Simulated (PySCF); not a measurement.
# C5H11FOSi: results and run times by method

C5H11FOSi (SMILES CC1(F)COCC[SiH2]1) has 19 atoms, and is taken here as neutral and with spin multiplicity 1. An NMR calculation at the PBE0/pcSseg-1 level (198 basis functions) took 29 s in PySCF, on 1 thread of an Arm Neoverse V2. Every run below took under a minute.

Neighbour distances include: Si–C 1.90 to 1.93 Å, C–F 1.41 Å, C–O 1.41 to 1.42 Å, C–C 1.52 to 1.53 Å. NMR calculations, run with PySCF 2.14.0 (with in-house routines). Settings: density fitting. Each one ran with 1 thread of an Arm Neoverse V2.

| Method | Basis | Mean C shielding (ppm) | Mean H shielding (ppm) | HOMO–LUMO gap (eV) | Wall time | Notes |
| --- | --- | --- | --- | --- | --- | --- |
| PBE0 | pcSseg-1 (198 functions) | 130.2 | 28.88 | 8.35 | 29 s | also field gradients |
| X3LYP | 6-31G* (138 functions) | 138.9 | 29.63 | 8.04 | 18 s |  |

No ratio is drawn from the two times, since the runs differ in settings.

Each time is the wall time of a single run on a shared host, where other jobs can slow it. The results hold for the settings shown, and need not be converged.
